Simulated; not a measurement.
Timings for BGeNH6O: HF and r²SCAN

BGeNH6O (SMILES N[BH][GeH2][OH]) has 10 atoms, and is taken here as neutral and with spin multiplicity 1. A run at the r²SCAN-D4/def2-SVP level (104 basis functions) finished in 4.2 s, on 2 threads of an Intel Xeon at 2.5 GHz (Skylake/Cascade Lake). Every run below took under ten seconds.

Neighbour distances include: Ge–O 1.79 Å, B–Ge 2.02 Å, B–N 1.37 Å, Ge–H 1.53 Å. Single points, run with an electronic-structure code. Hardware for each run: 2 threads of an Intel Xeon at 2.5 GHz (Skylake/Cascade Lake).

Method     Basis                     Energy (hartree)  Wall time  Notes
r²SCAN-D4  def2-SVP (104 functions)  −2235.01187       4.2 s      no search from other starts
HF         STO-3G (39 functions)     −2207.24815       1.0 s

No ratio is drawn from the two times, since the runs differ in settings.

The r²SCAN-D4/def2-SVP run was launched with:
    dft run input.yaml --threads 2 --pin off --max-ram 4350MiB --events-out events.jsonl --progress --plain --runs-dir runs

Times are wall-clock times, each measured once on a shared host, where other jobs can slow it. The times of the program are those of a development build of December 2026. Unless noted, its times include a search for a lower state from other starts. Results belong to these settings; their convergence is not shown here.
